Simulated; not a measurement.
# CH2BClSi: results and run times by method

CH2BClSi (SMILES [SiH]#CBCl) has 6 atoms, and is taken here as neutral and with spin multiplicity 1. A geometry optimisation at the MP2/def2-SVP level (74 basis functions) finished in 27 s, on 1 thread of an Arm Neoverse V2. Every run below took under five minutes.

Neighbour distances at the start include: B–Cl 1.77 Å, Si–C 1.70 Å, B–C 1.48 Å, Si–H 1.51 Å. Geometry optimisations, run with an electronic-structure code. Settings: def2-SVP (74 functions).

| Method | Energy (hartree) | Correlation energy (hartree) | Dipole (D) | Wall time | Hardware |
| --- | --- | --- | --- | --- | --- |
| PBE0-D4 | −813.12492 | – | 2.16 | 60 s | 1 thread, Arm Neoverse N1 |
| MP2 | −812.19792 | −0.44114 | – | 27 s | 1 thread, Arm Neoverse V2 |

No ratio is drawn from the two times, since the runs differ in hardware.

The MP2 run was launched with `dft run input.yaml --threads 1 --pin off --max-ram 2560MiB --backend cpu --events-out ev --progress --plain --runs-dir out`.

Times are wall-clock times, each measured once on a shared host, where other jobs can slow it. The program was a development build of December 2026, and later builds may differ in speed. Unless noted, its times include a search for a lower state from other starts. Results belong to these settings; their convergence is not shown here.
